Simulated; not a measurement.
C4H8Ge: results and run times by method

C4H8Ge (SMILES C#[C][GeH]([CH3])[CH3]) has 13 atoms, and is taken here as neutral and with spin multiplicity 1. A run at the CCSD(T)/def2-TZVPP level (284 basis functions) needed 25 s, on one NVIDIA H100 GPU and 2 threads of an AMD EPYC 7R13 (Zen 3). Every run below took under a minute.

Neighbour distances: Ge–C 1.91 to 1.95 Å, C–C 1.21 Å, Ge–H 1.54 Å, C–H 1.07 to 1.09 Å. Single points, computed with an electronic-structure code. Each one ran with one NVIDIA H100 GPU and 2 threads of an AMD EPYC 7R13 (Zen 3).

Method     Basis                       Energy (hartree)  Correlation energy (hartree)  HOMO–LUMO gap (eV)  Dipole (D)  Wall time  Notes
PBE-D4     def2-TZVPP (284 functions)  −2233.71793       –                             6.16                0.89        17 s       also forces
r²SCAN-D4  def2-TZVPP (284 functions)  −2234.14317       –                             6.67                0.88        14 s       also forces
PBE0-D4    def2-TZVPP (284 functions)  −2233.79550       –                             8.29                –           9.0 s
ωB97M-V    def2-TZVPP (284 functions)  −2234.04935       –                             12.30               0.81        19 s       also forces
ωB97X-V    def2-TZVPP (284 functions)  −2234.01493       –                             12.71               –           14 s
B2PLYP     def2-TZVPP (284 functions)  −2233.73750       –                             –                   –           19 s       13 frozen orbitals
MP2        def2-QZVPP (557 functions)  −2232.78365       −1.22312                      –                   –           24 s       13 frozen orbitals
CCSD(T)    def2-TZVPP (284 functions)  −2232.51078       −0.99857                      –                   –           25 s       13 frozen orbitals

No ratio to PBE-D4/def2-TZVPP is drawn for the higher levels, because of different settings or a GPU on a shared host. A busy host probably lengthened these runs.

The CCSD(T)/def2-TZVPP run was launched with:
    dft run in.yaml --threads 2 --pin off --events-out ev --progress --plain --max-ram 32768MiB --backend cuda --devices 0, --max-vram 18GiB

Times are wall-clock times, each measured once on a host shared with other jobs, which makes it rough. Other jobs may have used the GPU too. The program was a development build of December 2026, and later builds may differ in speed. Unless noted, its times include a search for a lower state from other starts. The results hold for the settings shown, and need not be converged.
